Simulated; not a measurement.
# Timings for Sn2H6S: PBE, PBE0 and more

Sn2H6S has 9 atoms, and is taken here as neutral and with spin multiplicity 3, which need not be its ground state. A run at the PBE0-D4/def2-TZVP level (173 basis functions) needed 7.0 s, on 4 threads of an Arm Neoverse V1. Every run below took under ten seconds.

Neighbour distances: Sn–S 2.43 Å, Sn–H 1.71 to 1.72 Å. Single points, run with an electronic-structure code. Settings: def2-TZVP (173 functions); unrestricted; no search from other starts; core potential. Each one ran with 4 threads of an Arm Neoverse V1.
- PBE-D4 (started from an earlier run): 3.4 s; energy −830.07790 hartree
- r²SCAN-D4 (started from an earlier run): 8.5 s; energy −830.39064 hartree
- PBE0-D4: 7.0 s; energy −830.13021 hartree

No ratio to PBE-D4 is drawn for r²SCAN-D4 or PBE0-D4, because of different settings or a start from an earlier run.

The PBE0-D4 run was launched with `dft run in.yaml --threads 4 --pin off --events-out ev --progress --plain --max-ram 3916MiB`.

Times are wall-clock times, each measured once on a host shared with other jobs, which makes it rough. The program was a development build of December 2026, and later builds may differ in speed. Results belong to these settings; their convergence is not shown here.
